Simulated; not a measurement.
# The cost of calculations on Si6H11

Si6H11 has 17 atoms, and is taken here with a charge of +1 and with spin multiplicity 1. A run at the CCSD(T)/def2-SVP level (163 basis functions) took 9.0 s, on 4 threads of an Intel Xeon 6975P-C (Granite Rapids), building on an earlier run. Every run below took under ten seconds.

Neighbour distances: Si–Si 2.34 to 2.36 Å, Si–H 1.51 Å. Single points, computed with an electronic-structure code. Settings: no search from other starts. Each run used 4 threads of an Intel Xeon 6975P-C (Granite Rapids).

| Method | Basis | Energy (hartree) | Correlation energy (hartree) | HOMO–LUMO gap (eV) | Wall time | Notes |
| --- | --- | --- | --- | --- | --- | --- |
| PBE-D4 | def2-TZVP (288 functions) | −1742.42371 | – | 0.52 | 2.5 s | started from an earlier run |
| HSE06-D4 | def2-TZVP (288 functions) | −1742.55446 | – | 1.39 | 4.2 s | started from an earlier run |
| PBE0-D4 | def2-TZVP (288 functions) | −1742.59562 | – | 2.14 | 4.4 s |  |
| CCSD(T) | def2-SVP (163 functions) | −1739.85157 | −0.70252 | – | 9.0 s | 30 frozen orbitals; started from an earlier run |

No ratio to PBE-D4/def2-TZVP is drawn for HSE06-D4/def2-TZVP, PBE0-D4/def2-TZVP or CCSD(T)/def2-SVP, because of different settings or a start from an earlier run.

The CCSD(T)/def2-SVP run was launched with `dft run in.yaml --threads 4 --pin off --events-out ev --progress --plain --max-ram 4787MiB`.

Times are wall-clock times, each measured once on a shared host, where other jobs can slow it. The times of the program are those of a development build of December 2026. The results hold for the settings shown, and need not be converged.
